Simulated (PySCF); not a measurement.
# What CAM-B3LYP and PBE0 cost for C6H2ClFO2

C6H2ClFO2 (SMILES O=C1C=C(Cl)C(=O)C=C1F) has 12 atoms, and is taken here as neutral and with spin multiplicity 1. An NMR calculation at the PBE0/pcSseg-1 level (187 basis functions) took 23 s in PySCF, on 1 thread of an Intel Xeon 6975P-C (Granite Rapids).

Neighbour distances include: C–Cl 1.70 Å, C–F 1.33 Å, C–O 1.21 Å, C–C 1.34 to 1.50 Å. NMR calculations, run with PySCF 2.14.0 (with in-house routines). Settings: pcSseg-1 (187 functions); density fitting. Hardware for each run: 1 thread of an Intel Xeon 6975P-C (Granite Rapids).

| Method | Mean C shielding (ppm) | Mean H shielding (ppm) | HOMO–LUMO gap (eV) | Wall time | Notes |
| --- | --- | --- | --- | --- | --- |
| CAM-B3LYP | 22.1 | 24.96 | 6.70 | 24 s |  |
| PBE0 | 28.1 | 24.90 | 4.35 | 23 s | also field gradients and a triplet excitation |

No ratio is drawn from the two times, since the runs differ in settings.

Each time is the wall time of a single run on a shared host, where other jobs can slow it. Results belong to these settings; their convergence is not shown here.
